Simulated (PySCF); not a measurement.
# How long does B3LYP take for C6H9BN2?

C6H9BN2 (SMILES NBNc1ccccc1) has 18 atoms, and is taken here as neutral and with spin multiplicity 1. An NMR calculation at the B3LYP/IGLO-II level (252 basis functions) finished in 60 s in PySCF, on 1 thread of an Arm Neoverse N1. Every run below took under five minutes.

Neighbour distances include: C–N 1.38 Å, B–N 1.40 to 1.42 Å, C–C 1.38 to 1.40 Å, N–H 1.00 to 1.01 Å. NMR calculations, computed with PySCF 2.14.0 (with in-house routines). Settings: density fitting. Hardware for each run: 1 thread of an Arm Neoverse N1.
- B3LYP (IGLO-II, 252 functions): 60 s; mean C shielding 54.0 ppm, mean H shielding 26.74 ppm, HOMO–LUMO gap 5.47 eV
- PBE0 (pcSseg-1, 198 functions; also field gradients): 48 s; mean C shielding 56.5 ppm, mean H shielding 26.04 ppm, HOMO–LUMO gap 5.89 eV

No ratio is drawn from the two times, since the runs differ in settings.

Each time is the wall time of a single run on a shared host, where other jobs can slow it. The results hold for the settings shown, and need not be converged.
